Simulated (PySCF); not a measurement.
# PF4: results and run times by method

PF4 has 5 atoms, and is taken here with a charge of −1 and with spin multiplicity 1. A run at the CCSD(T)/def2-TZVPPD level (208 basis functions) needed 14 min in PySCF, on 2 threads of an Intel Xeon Platinum 8259CL (Cascade Lake).

Neighbour distances: P–F 1.62 to 1.75 Å. Single points, computed with PySCF 2.14.0. Settings: def2-TZVPPD (208 functions); density fitting. Each one ran with 2 threads of an Intel Xeon Platinum 8259CL (Cascade Lake).

| Method | Energy (hartree) | Correlation energy (hartree) | HOMO–LUMO gap (eV) | Wall time | Notes |
| --- | --- | --- | --- | --- | --- |
| PBE-D4 | −740.59508 | – | 4.65 | 13 s |  |
| SVWN5 | −737.37082 | – | 4.68 | 9.9 s |  |
| r²SCAN-D4 | −740.93030 | – | 5.20 | 19 s |  |
| B3LYP-D4 | −741.14125 | – | 6.06 | 11 s |  |
| PBE0-D4 | −740.60818 | – | 6.42 | 9.3 s |  |
| ωB97M-V | −741.01378 | – | 9.16 | 49 s |  |
| B2PLYP | −740.79192 | – | – | 9.6 s | 9 frozen orbitals |
| MP2 | −740.03088 | −1.19037 | – | 3.0 s | 9 frozen orbitals |
| CCSD(T) | −740.07293 | −1.23242 | – | 14 min | 9 frozen orbitals |

On like hardware and at like settings, B2PLYP took about 0.73 times as long as PBE-D4, MP2 about 0.23 times and CCSD(T) about 65 times. A ratio under one can come from fewer iterations or a quieter host. MP2 gives 97 % of the correlation energy of CCSD(T).

The CCSD(T) run was launched with `python input.py`.

Times are wall-clock times, each measured once on a host shared with other jobs, which makes it rough. Results belong to these settings; their convergence is not shown here.
